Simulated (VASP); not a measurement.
Timings for Mg5Cd11O16: PBEsol, HSE06 and more

The system is a periodic cell of composition Mg5Cd11O16. A run at the HSE06 level (64 atoms, 1×1×1 k mesh) needed 10 min in VASP, on one NVIDIA H100 GPU and 1 MPI rank on an AMD EPYC 7R13 (Zen 3).

Cell: 64 atoms, space group P1, edges of 9.143 Å, angles of 90°, 11.94 Å³ per atom. Single points with forces and stress, computed with VASP 6.6.1. Settings: plane waves to 520 eV with PAW (Cd, Mg, O); no spin polarisation.

Method  k mesh         Gap (eV)  Pressure (GPa)  Largest force (eV/Å)  Wall time  Hardware                                                 Notes
PBEsol  1×1×1 shifted  1.51      1.2             0.122                 36 min     1 MPI rank, Intel Xeon Platinum 8259CL (Cascade Lake)    symmetry off
r²SCAN  1×1×1          0.66      2.2             0.220                 15 min     1 MPI rank, Intel Xeon Platinum 8488C (Sapphire Rapids)  also fields on a grid
HSE06   1×1×1          1.52      1.7             0.141                 10 min     1 × NVIDIA H100 + 1 MPI rank, AMD EPYC 7R13 (Zen 3)      PRECFOCK = Fast

No ratio to PBEsol is drawn for r²SCAN or HSE06, since the runs differ in hardware and settings. The times of r²SCAN and HSE06 include a first step with PBE, which took 4.7 min and 94 s.

Each step of the HSE06 run was launched with:
    mpirun -np 1 vasp_gam > vasp.out

Each time is the wall time of a single run on a shared host, where other jobs can slow it. Other jobs may have used the GPU too. Gaps are read on the k mesh, which can miss the band edges. Results belong to these settings; their convergence is not shown here.
